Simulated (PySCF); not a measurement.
# The cost of calculations on C6H13N

C6H13N (SMILES CCNC1CCC1) has 20 atoms, and is taken here as neutral and with spin multiplicity 1. A TDDFT calculation at the PBE0/def2-SVPD level (244 basis functions) needed 40 s in PySCF, on 1 thread of an Arm Neoverse V1. Every run below took under a minute.

Neighbour distances: C–N 1.44 to 1.45 Å, C–C 1.52 to 1.55 Å, N–H 1.02 Å, C–H 1.09 to 1.10 Å. TDDFT calculations with polarisability, run with PySCF 2.14.0 (with in-house routines). Settings: density fitting. Each run used 1 thread of an Arm Neoverse V1.

| Method | Basis | Lowest singlet excitation (eV) | HOMO–LUMO gap (eV) | Wall time | Notes |
| --- | --- | --- | --- | --- | --- |
| BP86 | 6-311G** (204 functions) | 5.72 | 5.71 | 21 s | 1 singlet; continuum solvent, methanol |
| PBE0 | def2-SVPD (244 functions) | 5.82 | 7.02 | 40 s | 6 singlets and 2 triplets |

No cost ratio is given, since the runs differ in settings.

Each time is the wall time of a single run on a host shared with other jobs, which makes it rough. The results hold for the settings shown, and need not be converged.
